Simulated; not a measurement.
# CH2F3LiSi: results and run times by method

CH2F3LiSi has 8 atoms, and is taken here as neutral and with spin multiplicity 1. A run at the MP2/def2-TZVPP level (213 basis functions) needed 9.9 s, on 1 thread of an Arm Neoverse V1. Every run below took under a minute.

Neighbour distances include: Si–F 1.62 to 1.71 Å, Si–C 1.76 Å, Li–Si 2.53 Å, Li–F 1.86 Å. Single points, computed with an electronic-structure code. Hardware for each run: 1 thread of an Arm Neoverse V1.
- PBE0 (def2-TZVPD, 235 functions; also forces): 20 s; energy −635.76737 hartree, HOMO–LUMO gap 5.25 eV, dipole 5.45 D
- MP2 (def2-TZVPP, 213 functions; 9 frozen orbitals): 9.9 s; energy −635.20287 hartree, correlation energy −1.08355 hartree
- CCSD(T) (def2-SVP, 93 functions; 9 frozen orbitals): 18 s; energy −634.40571 hartree, correlation energy −0.83462 hartree

No ratio to PBE0/def2-TZVPD is drawn for MP2/def2-TZVPP or CCSD(T)/def2-SVP, since the runs differ in settings.

Another geometry was used too. Neighbour distances include: Si–F 1.59 to 1.68 Å, Si–C 1.82 Å, Li–Si 2.55 Å, Li–F 1.94 Å. Single point, run with an electronic-structure code. Settings: def2-SVP (93 functions); no search from other starts. r²SCAN-D4 took 3.9 s on 1 thread of an Arm Neoverse V1. Result: energy −635.51831 hartree.

The MP2/def2-TZVPP run was launched with `dft run input.yaml --threads 1 --pin off --max-ram 2610MiB --events-out events.jsonl --progress --plain --runs-dir runs`.

Each time is the wall time of a single run on a host shared with other jobs, which makes it rough. The program was a development build of December 2026, and later builds may differ in speed. Unless noted, its times include a search for a lower state from other starts. Results belong to these settings; their convergence is not shown here.
